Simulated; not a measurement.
# Hg2SeO: results and run times by method

The system is a crystal of composition Hg2SeO. A run at the HSE06 level (4 atoms, 4×4×4 k mesh) needed 50 s, on 4 threads of an Arm Neoverse N1. Every run below took under five minutes.

Cell: 4 atoms, space group R3m, edges of 7.121 Å, angles of 32.4°, 23.02 Å³ per atom. Single points with forces and stress, computed with an electronic-structure code. Settings: no spin polarisation.

| Method | Basis | k mesh | Gap (eV) | Pressure (GPa) | Largest force (eV/Å) | Wall time | Hardware | Notes |
| --- | --- | --- | --- | --- | --- | --- | --- | --- |
| PBE | PAW, 420 eV | 6×6×6 | none | 2.5 | 0.089 | 5.4 s | 4 threads, Arm Neoverse N1 | also fields on a grid |
| r²SCAN | PAW, 500 eV | 6×6×6 | none | 0.0 | 0.000 | 13 s | 2 threads, Arm Neoverse V1 |  |
| HSE06 | PAW, 420 eV | 4×4×4 | none | −0.1 | 0.094 | 50 s | 4 threads, Arm Neoverse N1 |  |

No ratio to PBE is drawn for r²SCAN or HSE06, since the runs differ in hardware or settings.

Starting cell: 4 atoms, space group R3m, edges of 7.180 Å, angles of 32.7°, 24.09 Å³ per atom. Relaxation of cell and atoms, run with an electronic-structure code. Settings: plane waves to 500 eV with PAW; a 6×6×6 k mesh; no spin polarisation. r²SCAN took 84 s on 2 threads of an Arm Neoverse V1. Result: relaxed volume 23.02 Å³/atom, no gap.

The HSE06 run was launched with `dft run input.yaml --threads 4 --pin off --max-ram 3686MiB --backend cpu --events-out ev --progress --plain --runs-dir out`.

Times are wall-clock times, each measured once on a host shared with other jobs, which makes it rough. The times of the program are those of a development build of December 2026. The 4×4×4 mesh is coarse, and a denser one would cost more. Results belong to these settings; their convergence is not shown here.
